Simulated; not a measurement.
# Timings for CH3Cl3SZr: LDA, CCSD(T) and more

CH3Cl3SZr has 9 atoms, and is taken here as neutral and with spin multiplicity 1. A run at the CCSD(T)/def2-SVP level (132 basis functions) took 8.5 s, on 4 threads of an Intel Xeon 6975P-C (Granite Rapids).

Neighbour distances include: Zr–Cl 2.32 to 2.34 Å, Zr–S 2.38 Å, Zr–C 2.95 Å, C–S 1.83 Å. Single points, computed with an electronic-structure code. Settings: core potential. Each one ran with 4 threads of an Intel Xeon 6975P-C (Granite Rapids).

| Method | Basis | Energy (hartree) | Correlation energy (hartree) | HOMO–LUMO gap (eV) | Dipole (D) | Wall time | Notes |
| --- | --- | --- | --- | --- | --- | --- | --- |
| LDA | def2-TZVPP (297 functions) | −1859.81926 | – | 3.27 | – | 1.5 s |  |
| BLYP-D4 | def2-TZVPP (297 functions) | −1866.08963 | – | 3.34 | – | 2.3 s |  |
| B97M-V | def2-TZVPP (297 functions) | −1865.69046 | – | 3.88 | – | 8.5 s |  |
| r²SCAN-D4 | def2-TZVPP (297 functions) | −1866.02080 | – | 3.76 | 2.18 | 4.5 s | also forces |
| BHLYP-D4 | def2-TZVPP (297 functions) | −1866.02305 | – | 7.34 | – | 4.0 s |  |
| HSE06-D4 | def2-TZVPP (297 functions) | −1865.45053 | – | 4.56 | – | 4.5 s |  |
| PBE0-D4 | def2-TZVPP (297 functions) | −1865.48475 | – | 5.33 | – | 4.1 s |  |
| PBE-QIDH | def2-TZVPP (297 functions) | −1865.07881 | – | – | – | 6.5 s | 21 frozen orbitals |
| MP2 | def2-TZVPP (297 functions) | −1863.81473 | −1.27064 | – | – | 4.0 s | 21 frozen orbitals |
| RPA@PBE | def2-TZVPP (297 functions) | −1864.48778 | −2.03527 | – | – | 5.5 s | 21 frozen orbitals |
| CCSD(T) | def2-SVP (132 functions) | −1862.88258 | −1.00410 | – | – | 8.5 s | 21 frozen orbitals |

With matching settings and hardware, PBE-QIDH/def2-TZVPP took about 4.3 times as long as LDA/def2-TZVPP, MP2/def2-TZVPP about 2.6 times and RPA@PBE/def2-TZVPP about 3.7 times. No ratio to LDA/def2-TZVPP is drawn for r²SCAN-D4/def2-TZVPP or CCSD(T)/def2-SVP, since the runs differ in settings.

The CCSD(T)/def2-SVP run was launched with `dft run in.yaml --threads 4 --pin off --events-out ev --progress --plain --max-ram 11315MiB`.

Each time is the wall time of a single run on a host shared with other jobs, which makes it rough. The program was a development build of December 2026, and later builds may differ in speed. Unless noted, its times include a search for a lower state from other starts. Results belong to these settings; their convergence is not shown here.
